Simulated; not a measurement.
# How long does HSE06 take for Ca32HF64?

The system is a supercell of composition Ca32HF64 with a charge of +1 per cell. A relaxation of the atoms at the HSE06 level (97 atoms, 1×1×1 shifted k mesh) finished in 42 s, on one NVIDIA GB200 GPU and 8 threads of an Arm Neoverse V2. Every run below took under a minute.

Starting cell: 97 atoms, edges of 10.843 Å, angles of 90°, 13.14 Å³ per atom. Relaxation of the atoms, run with an electronic-structure code. Further output: populations and analysis of states. Settings: plane waves to 420 eV with PAW; a 1×1×1 shifted k mesh; no spin polarisation; symmetry off. HSE06 took 42 s on one NVIDIA GB200 GPU and 8 threads of an Arm Neoverse V2. Result: gap 9.94 eV.

Starting cell: 97 atoms, edges of 10.843 Å, angles of 90°, 13.14 Å³ per atom. Its atoms' positions may differ from those above. Relaxation of the atoms, computed with an electronic-structure code. Further output: populations. Settings: plane waves to 420 eV with PAW; a 1×1×1 shifted k mesh; no spin polarisation; symmetry off. PBEsol took 14 s on one NVIDIA GB200 GPU and 8 threads of an Arm Neoverse V2. Result: gap 7.67 eV.

The HSE06 run was launched with `dft run in.yaml --threads 8 --pin off --max-ram 118750MiB --runs-dir r --events-out ev --progress --plain --backend cuda --devices 0, --max-vram 170GiB`.

Times are wall-clock times, each measured once on a shared host, where other jobs can slow it. Other jobs may have used the GPU too. The times of the program are those of a development build of December 2026. Gaps lie between the cell's highest filled and lowest empty level on the k mesh. Results belong to these settings; their convergence is not shown here.
